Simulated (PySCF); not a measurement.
# The cost of calculations on C6H6O3

C6H6O3 (SMILES COc1ccoc(=O)c1) has 15 atoms, and is taken here as neutral and with spin multiplicity 1. An NMR calculation at the PBE0/pcSseg-1 level (183 basis functions) needed 25 s in PySCF, on 1 thread of an Arm Neoverse V1. Every run below took under a minute.

Neighbour distances: C–O 1.20 to 1.41 Å, C–C 1.34 to 1.44 Å, C–H 1.07 to 1.09 Å. NMR calculations with field gradients, computed with PySCF 2.14.0 (with in-house routines). Settings: density fitting. Each one ran with 1 thread of an Arm Neoverse V1.
- OPBE (6-31G*, 138 functions; continuum solvent, water; also a triplet excitation): 21 s; mean C shielding 82.5 ppm, mean H shielding 27.19 ppm, HOMO–LUMO gap 3.82 eV
- PBE0 (pcSseg-1, 183 functions): 25 s; mean C shielding 60.3 ppm, mean H shielding 26.63 ppm, HOMO–LUMO gap 5.58 eV

No ratio is drawn from the two times, since the runs differ in settings.

Each time is the wall time of a single run on a shared host, where other jobs can slow it. Results belong to these settings; their convergence is not shown here.
